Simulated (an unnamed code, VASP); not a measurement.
# What PBEsol and HSE06 cost for Al8P8

The system is a slab of composition Al8P8. A run at the HSE06 level (16 atoms, 3×4×1 k mesh) needed 30 min in VASP, on one NVIDIA H100 GPU and 4 MPI ranks on an AMD EPYC 7R13 (Zen 3).

Cell: 16 atoms, edges of 6.338, 3.862 and 24.148 Å, angles of 90°. Single points with forces and stress, computed with VASP 6.6.1. Settings: no spin polarisation.
- PBEsol (plane waves to 400 eV with PAW (Al, P); 4×6×1 mesh; also fields on a grid): 7.3 min with 1 MPI rank on an Intel Xeon (Emerald Rapids); gap 1.70 eV, largest force 0.028 eV/Å
- r²SCAN (plane waves to 440 eV with PAW (Al, P); 3×4×1 mesh): 13 min with 1 MPI rank on an Intel Xeon (Emerald Rapids); gap 2.08 eV, largest force 0.278 eV/Å
- HSE06 (plane waves to 400 eV with PAW (Al, P); 3×4×1 mesh; PRECFOCK = Fast): 30 min on one NVIDIA H100 GPU and 4 MPI ranks on an AMD EPYC 7R13 (Zen 3); gap 2.45 eV, largest force 0.222 eV/Å

No ratio to PBEsol is drawn for r²SCAN or HSE06, since the runs differ in hardware or settings. The times of r²SCAN and HSE06 include a first step with PBE, which took 3.7 min and 90 s. A busy host probably lengthened the run of HSE06.

The cell is the same as above. Single points with forces, populations and analysis of states, computed with the unnamed code. Settings: a 3×4×1 k mesh; no spin polarisation. Each run used one NVIDIA H100 GPU and 2 threads of an AMD EPYC 7R13 (Zen 3).
- r²SCAN (plane waves to 500 eV with PAW): gap 2.08 eV, largest force 0.232 eV/Å
- HSE06 (plane waves to 420 eV with PAW): gap 2.45 eV, largest force 0.200 eV/Å

Each step of the HSE06 (VASP) run was launched with `mpirun -np 4 vasp_std > vasp.out`.

Times are wall-clock times, each measured once on a host shared with other jobs, which makes it rough. Other jobs may have used the GPU too. Gaps lie between the cell's highest filled and lowest empty level on the k mesh. Results belong to these settings; their convergence is not shown here.
